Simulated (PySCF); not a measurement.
# What ωB97X-D and PBE0 cost for C7H12BF

C7H12BF (SMILES BC1C(F)C2CC1C2C) has 21 atoms, and is taken here as neutral and with spin multiplicity 1. An NMR calculation at the PBE0/pcSseg-1 level (213 basis functions) took 77 s in PySCF, on 1 thread of an Arm Neoverse N1. Every run below took under five minutes.

Neighbour distances include: C–F 1.38 Å, C–C 1.51 to 1.55 Å, B–C 1.55 Å, C–H 1.10 to 1.12 Å. NMR calculations, run with PySCF 2.14.0 (with in-house routines). Settings: pcSseg-1 (213 functions); density fitting. Each one ran with 1 thread of an Arm Neoverse N1.
- PBE0 (continuum solvent, dichloromethane): 77 s; mean C shielding 133.8 ppm, mean H shielding 28.29 ppm, HOMO–LUMO gap 6.97 eV
- ωB97X-D: 95 s; mean C shielding 134.6 ppm, mean H shielding 28.54 ppm, HOMO–LUMO gap 10.73 eV

No ratio is drawn from the two times, since the runs differ in settings.

Times are wall-clock times, each measured once on a shared host, where other jobs can slow it. Results belong to these settings; their convergence is not shown here.
